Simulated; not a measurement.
# How long does PBE0 take for C10H9ClFe?

C10H9ClFe has 21 atoms, and is taken here as neutral and with spin multiplicity 1. A geometry optimisation at the PBE0-D4/def2-TZVP level (446 basis functions) took 2.9 min, on 8 threads of an Arm Neoverse V2.

Neighbour distances at the start: Fe–C 2.01 to 2.04 Å, C–Cl 1.74 Å, C–C 1.44 Å, C–H 1.10 Å. Geometry optimisation, run with an electronic-structure code. Settings: def2-TZVP (446 functions). PBE0-D4 took 2.9 min on 8 threads of an Arm Neoverse V2. Result: energy −2109.76516 hartree, dipole 1.64 D.

Neighbour distances at the start: Fe–C 2.15 to 2.16 Å, C–Cl 1.71 Å, C–C 1.41 Å, C–H 1.08 Å. Geometry optimisation, run with an electronic-structure code. Settings: def2-SVP (234 functions). PBE-D4 took 28 s on 8 threads of an Arm Neoverse V2. Result: energy −2108.99231 hartree, dipole 1.45 D.

The PBE0-D4/def2-TZVP run was launched with `dft run input.yaml --threads 8 --pin off --max-ram 22528MiB --backend cpu --events-out ev --progress --plain --runs-dir out`.

Times are wall-clock times, each measured once on a host shared with other jobs, which makes it rough. The program was a development build of December 2026, and later builds may differ in speed. Unless noted, its times include a search for a lower state from other starts. The results hold for the settings shown, and need not be converged.
